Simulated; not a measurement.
# Timings for CH2AlKSi: HF and r²SCAN

CH2AlKSi (SMILES [CH]1=[Si+][K-][AlH]1) has 6 atoms, and is taken here as neutral and with spin multiplicity 1. A run at the r²SCAN-D4/def2-SVP level (84 basis functions) needed 1.0 s, on 2 threads of an Intel Xeon Platinum 8581C (Emerald Rapids). Every run below took under ten seconds.

Neighbour distances include: K–Si 3.55 Å, K–Al 3.04 Å, Si–C 1.76 Å, Al–C 1.98 Å. Single points, run with an electronic-structure code. Each one ran with 2 threads of an Intel Xeon Platinum 8581C (Emerald Rapids).

| Method | Basis | Energy (hartree) | Wall time | Notes |
| --- | --- | --- | --- | --- |
| r²SCAN-D4 | def2-SVP (84 functions) | −1170.68400 | 1.0 s | no search from other starts |
| HF | STO-3G (38 functions) | −1156.11875 | 0.12 s |  |

No cost ratio is given, since the runs differ in settings.

The r²SCAN-D4/def2-SVP run was launched with `dft run input.yaml --threads 2 --pin off --max-ram 4350MiB --events-out events.jsonl --progress --plain --runs-dir runs`.

Each time is the wall time of a single run on a host shared with other jobs, which makes it rough. The times of the program are those of a development build of December 2026. Unless noted, its times include a search for a lower state from other starts. Results belong to these settings; their convergence is not shown here.
